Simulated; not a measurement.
# GaGeNH2F2 at 2 levels of theory: results, times and hardware

GaGeNH2F2 (SMILES [NH2+]=[Ge-][Ga]([F])[F]) has 7 atoms, and is taken here as neutral and with spin multiplicity 1. A run at the r²SCAN-D4/def2-SVP level (116 basis functions) took 2.1 s, on 2 threads of an Intel Xeon Platinum 8259CL (Cascade Lake).

Neighbour distances: Ga–Ge 2.59 Å, Ga–F 1.82 to 1.85 Å, Ge–N 1.78 Å, N–H 1.01 to 1.02 Å. Single points, run with an electronic-structure code. Hardware for each run: 2 threads of an Intel Xeon Platinum 8259CL (Cascade Lake).
- r²SCAN-D4 (def2-SVP, 116 functions; no search from other starts): 2.1 s; energy −4256.77188 hartree, HOMO–LUMO gap 2.70 eV
- HF (STO-3G, 53 functions): 1.2 s; energy −4203.59380 hartree

No cost ratio is given, since the runs differ in settings.

The r²SCAN-D4/def2-SVP run was launched with `dft run input.yaml --threads 2 --pin off --max-ram 4350MiB --events-out events.jsonl --progress --plain --runs-dir runs`.

Times are wall-clock times, each measured once on a host shared with other jobs, which makes it rough. The program was a development build of December 2026, and later builds may differ in speed. Unless noted, its times include a search for a lower state from other starts. The results hold for the settings shown, and need not be converged.
